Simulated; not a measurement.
# How long does r²SCAN take for NbB?

The system is a crystal of composition NbB. A relaxation of cell and atoms at the r²SCAN level (4 atoms, 14×14×14 k mesh) finished in 4.3 min, on 1 thread of an Intel Xeon Platinum 8375C (Ice Lake). Every run below took under five minutes.

Starting cell: 4 atoms, space group Cmcm, edges of 4.693, 4.693 and 3.175 Å, angles of 90°, 90° and 138.7°, 11.55 Å³ per atom. Relaxations of cell and atoms, computed with an electronic-structure code. Settings: a 14×14×14 k mesh; no spin polarisation.
- PBE (plane waves to 420 eV with PAW): 2.3 min on 1 thread of an Arm Neoverse V1; relaxed volume 11.47 Å³/atom, no gap
- r²SCAN (plane waves to 500 eV with PAW): 4.3 min on 1 thread of an Intel Xeon Platinum 8375C (Ice Lake); relaxed volume 11.42 Å³/atom, no gap

No ratio is drawn from the two times, since the runs differ in hardware and settings.

The r²SCAN run was launched with `dft run input.yaml --threads 1 --pin off --max-ram 2560MiB --backend cpu --events-out ev --progress --plain --runs-dir out`.

Each time is the wall time of a single run on a shared host, where other jobs can slow it. The program was a development build of December 2026, and later builds may differ in speed. Results belong to these settings; their convergence is not shown here.
